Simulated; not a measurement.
C5H8Cl3InN2: results and run times by method

C5H8Cl3InN2 has 19 atoms, and is taken here as neutral and with spin multiplicity 3, which need not be its ground state. A run at the PBE0-D4/def2-TZVP level (426 basis functions) needed 71 s, on 4 threads of an Arm Neoverse V2.

Neighbour distances include: In–Cl 2.39 to 2.40 Å, In–C 2.25 Å, C–N 1.36 to 1.46 Å, C–C 1.37 Å. Single points, run with an electronic-structure code. Settings: def2-TZVP (426 functions); unrestricted; no search from other starts; core potential. Each run used 4 threads of an Arm Neoverse V2.

Method     Energy (hartree)  Wall time  Notes
PBE-D4     −1874.82543       67 s       started from an earlier run
r²SCAN-D4  −1875.56701       2.1 min    started from an earlier run
PBE0-D4    −1874.95639       71 s

No ratio to PBE-D4 is drawn for r²SCAN-D4 or PBE0-D4, because of different settings or a start from an earlier run.

The PBE0-D4 run was launched with:
    dft run in.yaml --threads 4 --pin off --events-out ev --progress --plain --max-ram 6963MiB

Each time is the wall time of a single run on a shared host, where other jobs can slow it. The times of the program are those of a development build of December 2026. Results belong to these settings; their convergence is not shown here.
